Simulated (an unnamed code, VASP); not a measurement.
# Cs2SrS2 at 2 levels of theory: results, times and hardware

The system is a crystal of composition Cs2SrS2. A relaxation of cell and atoms at the r²SCAN+rVV10 level (5 atoms, 6×6×2 k mesh) needed 50 s in the unnamed code, on 2 threads of an Intel Xeon 6975P-C (Granite Rapids).

Starting cell: 5 atoms, space group P-3m1, edges of 4.517, 4.517 and 10.625 Å, angles of 90°, 90° and 120°, 37.54 Å³ per atom. Relaxation of cell and atoms, computed with the unnamed code. Further output: fields on a grid. Settings: plane waves to 500 eV with PAW; a 6×6×2 k mesh; no spin polarisation. r²SCAN+rVV10 took 50 s on 2 threads of an Intel Xeon 6975P-C (Granite Rapids). Result: relaxed volume 36.41 Å³/atom, gap 2.17 eV.

The cell is the same as at the start above. Single point with forces and stress, run with VASP 6.6.1. Settings: plane waves to 500 eV with PAW (Cs_sv, S, Sr_sv); a 6×6×4 k mesh; no spin polarisation; PBEsol. Result: gap 1.42 eV, pressure 0.1 GPa, largest force 0.025 eV/Å.

The r²SCAN+rVV10 run was launched with `dft run input.yaml --threads 2 --pin off --max-ram 2211MiB --backend cpu --events-out ev --progress --plain --runs-dir out`.

Times are wall-clock times, each measured once on a host shared with other jobs, which makes it rough. The unnamed code was a development build of December 2026, and later builds may differ in speed. Gaps are read on the k mesh, which can miss the band edges. Results belong to these settings; their convergence is not shown here.
